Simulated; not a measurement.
How long does r²SCAN take for C3HBeZn?

C3HBeZn has 6 atoms, and is taken here as neutral and with spin multiplicity 2. A run at the r²SCAN-D4/def2-SVP level (87 basis functions) took 3.3 s, on 2 threads of an Intel Xeon Platinum 8375C (Ice Lake).

Neighbour distances include: Zn–C 2.13 Å, Be–Zn 2.19 Å, C–C 1.37 to 1.53 Å, Be–C 1.65 Å. Single points, computed with an electronic-structure code. Settings: unrestricted. Each run used 2 threads of an Intel Xeon Platinum 8375C (Ice Lake).

Method     Basis                    Energy (hartree)  Wall time  Notes
r²SCAN-D4  def2-SVP (87 functions)  −1908.38084       3.3 s      no search from other starts
HF         STO-3G (39 functions)    −1884.46328       15 s

No ratio is drawn from the two times, since the runs differ in settings. ⟨S²⟩ of the unrestricted determinant reaches 2.94, against 0.75 for a pure spin state.

The r²SCAN-D4/def2-SVP run was launched with:
    dft run input.yaml --threads 2 --pin off --max-ram 4350MiB --events-out events.jsonl --progress --plain --runs-dir runs

Each time is the wall time of a single run on a host shared with other jobs, which makes it rough. The program was a development build of December 2026, and later builds may differ in speed. Unless noted, its times include a search for a lower state from other starts. Results belong to these settings; their convergence is not shown here.
